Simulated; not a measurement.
# C3H8Cl3NTi: results and run times by method

C3H8Cl3NTi has 16 atoms, and is taken here as neutral and with spin multiplicity 1. A run at the CCSD(T)/def2-TZVPP level (426 basis functions) finished in 27 s, on one NVIDIA H100 GPU and 4 threads of an AMD EPYC 7R13 (Zen 3).

Neighbour distances include: Ti–Cl 2.19 to 2.21 Å, Ti–N 1.82 Å, Ti–C 2.72 Å, C–N 1.44 to 1.46 Å. Single points, run with an electronic-structure code. Hardware for each run: one NVIDIA H100 GPU and 4 threads of an AMD EPYC 7R13 (Zen 3).

| Method | Basis | Energy (hartree) | Correlation energy (hartree) | HOMO–LUMO gap (eV) | Dipole (D) | Wall time | Notes |
| --- | --- | --- | --- | --- | --- | --- | --- |
| LDA | def2-TZVPP (426 functions) | −2396.27466 | – | 2.46 | – | 2.4 s |  |
| revPBE-D4 | def2-TZVPP (426 functions) | −2403.96437 | – | 2.57 | – | 2.5 s |  |
| B97M-V | def2-TZVPP (426 functions) | −2403.74845 | – | 2.96 | – | 3.6 s |  |
| r²SCAN-D4 | def2-TZVPP (426 functions) | −2404.10955 | – | 2.86 | 4.34 | 3.1 s | also forces |
| HSE06-D4 | def2-TZVPP (426 functions) | −2403.41634 | – | 3.99 | – | 3.0 s |  |
| PBE0-D4 | def2-TZVPP (426 functions) | −2403.45861 | – | 4.77 | – | 3.7 s |  |
| ωB97X-V | def2-TZVPP (426 functions) | −2403.92353 | – | 9.26 | – | 3.3 s |  |
| B2PLYP | def2-TZVPP (426 functions) | −2403.60889 | – | – | – | 3.3 s | 24 frozen orbitals |
| MP2 | def2-QZVPP (771 functions) | −2401.90258 | −1.90130 | – | – | 8.0 s | 24 frozen orbitals |
| RPA@PBE | def2-TZVPP (426 functions) | −2402.62332 | −2.82693 | – | – | 3.4 s | 24 frozen orbitals |
| CCSD(T) | def2-TZVPP (426 functions) | −2401.85524 | −1.91537 | – | – | 27 s | 24 frozen orbitals |

No ratio to LDA/def2-TZVPP is drawn for the higher levels, because of different settings or a GPU on a shared host.

The CCSD(T)/def2-TZVPP run was launched with `dft run in.yaml --threads 4 --pin off --events-out ev --progress --plain --max-ram 41984MiB --backend cuda --devices 0, --max-vram 37GiB`.

Each time is the wall time of a single run on a host shared with other jobs, which makes it rough. Other jobs may have used the GPU too. The program was a development build of December 2026, and later builds may differ in speed. Unless noted, its times include a search for a lower state from other starts. The results hold for the settings shown, and need not be converged.
